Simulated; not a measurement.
# Timings for MgZnH2O: PBE and PBE0

MgZnH2O has 5 atoms, and is taken here as neutral and with spin multiplicity 1. A geometry optimisation at the PBE0-D4/def2-TZVP level (123 basis functions) took 20 s, on 2 threads of an Intel Xeon 6975P-C (Granite Rapids). Every run below took under a minute.

Neighbour distances at the start include: Mg–Zn 2.77 Å, Zn–O 2.19 Å, Mg–O 1.89 Å, Mg–H 1.71 Å. Geometry optimisation, computed with an electronic-structure code. Settings: def2-TZVP (123 functions). PBE0-D4 took 20 s on 2 threads of an Intel Xeon 6975P-C (Granite Rapids). Result: energy −2055.52200 hartree, dipole 1.95 D.

Neighbour distances at the start include: Mg–Zn 2.75 Å, Zn–O 1.93 Å, Mg–O 1.98 Å, Mg–H 1.72 Å. Geometry optimisation, computed with an electronic-structure code. Settings: def2-SVP (73 functions). PBE-D4 took 4.6 s on 2 threads of an Intel Xeon 6975P-C (Granite Rapids). Result: energy −2055.05494 hartree, dipole 2.21 D.

The PBE0-D4/def2-TZVP run was launched with `dft run in.yaml --threads 2 --pin off --events-out ev --progress --plain --max-ram 4352MiB`.

Times are wall-clock times, each measured once on a host shared with other jobs, which makes it rough. The times of the program are those of a development build of December 2026. Unless noted, its times include a search for a lower state from other starts. Results belong to these settings; their convergence is not shown here.
